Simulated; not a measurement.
# Timings for B12Ge: PBE, RPA@PBE and more

B12Ge has 13 atoms, and is taken here with a charge of −1 and with spin multiplicity 2. A run at the RPA@PBE/def2-SVPD level (278 basis functions) took 51 s, on 4 threads of an Arm Neoverse V1, building on an earlier run. Every run below took under five minutes.

Neighbour distances: B–Ge 2.03 to 2.10 Å, B–B 1.58 to 1.91 Å. Single points, run with an electronic-structure code. Settings: unrestricted; no search from other starts. Each run used 4 threads of an Arm Neoverse V1.

| Method | Basis | Energy (hartree) | Correlation energy (hartree) | Wall time | Notes |
| --- | --- | --- | --- | --- | --- |
| PBE-D4 | def2-SVPD (278 functions) | −2373.89904 | – | 16 s | started from an earlier run |
| r²SCAN-D4 | def2-SVP (200 functions) | −2374.43946 | – | 20 s | started from an earlier run |
| HF | STO-3G (78 functions) | −2343.59591 | – | 2.6 s |  |
| PBE0-D4 | def2-SVPD (278 functions) | −2373.98111 | – | 35 s | started from an earlier run |
| MP2 | def2-SVPD (278 functions) | −2372.10620 | −1.31136 | 63 s | 21 frozen orbitals; started from an earlier run |
| RPA@PBE | def2-SVPD (278 functions) | −2372.68581 | −1.98660 | 51 s | 21 frozen orbitals; started from an earlier run |

No ratio to PBE-D4/def2-SVPD is drawn for the higher levels, because of different settings or a start from an earlier run. The highest filled level lies above zero in at least one run, where the extra charge is then held only by the finite basis. ⟨S²⟩ of the unrestricted determinant reaches 1.67, against 0.75 for a pure spin state.

The RPA@PBE/def2-SVPD run was launched with `dft run in.yaml --threads 4 --pin off --events-out ev --progress --plain --max-ram 6963MiB`.

Times are wall-clock times, each measured once on a host shared with other jobs, which makes it rough. The program was a development build of December 2026, and later builds may differ in speed. Results belong to these settings; their convergence is not shown here.
